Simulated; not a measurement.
# The cost of calculations on CH2AlGaSn

CH2AlGaSn has 6 atoms, and is taken here with a charge of +1 and with spin multiplicity 2. A run at the CCSD(T)/def2-SVP level (100 basis functions) needed 53 s, on 2 threads of an Intel Xeon at 2.5 GHz (Skylake/Cascade Lake). Every run below took under a minute.

Neighbour distances include: Al–Sn 2.84 Å, Sn–C 2.20 Å, Ga–C 2.16 Å, Al–C 1.88 Å. Single points, computed with an electronic-structure code. Settings: unrestricted; core potential. Each run used 2 threads of an Intel Xeon at 2.5 GHz (Skylake/Cascade Lake).

| Method | Basis | Energy (hartree) | Correlation energy (hartree) | Wall time | Notes |
| --- | --- | --- | --- | --- | --- |
| MP2 | def2-TZVPP (199 functions) | −2418.03770 | −0.71867 | 51 s | 19 frozen orbitals |
| CCSD(T) | def2-SVP (100 functions) | −2417.43531 | −0.50192 | 53 s | 19 frozen orbitals |

No cost ratio is given, since the runs differ in settings.

The CCSD(T)/def2-SVP run was launched with `dft run input.yaml --threads 2 --pin off --max-ram 4350MiB --events-out events.jsonl --progress --plain --runs-dir runs`.

Each time is the wall time of a single run on a host shared with other jobs, which makes it rough. The program was a development build of December 2026, and later builds may differ in speed. Unless noted, its times include a search for a lower state from other starts. Results belong to these settings; their convergence is not shown here.
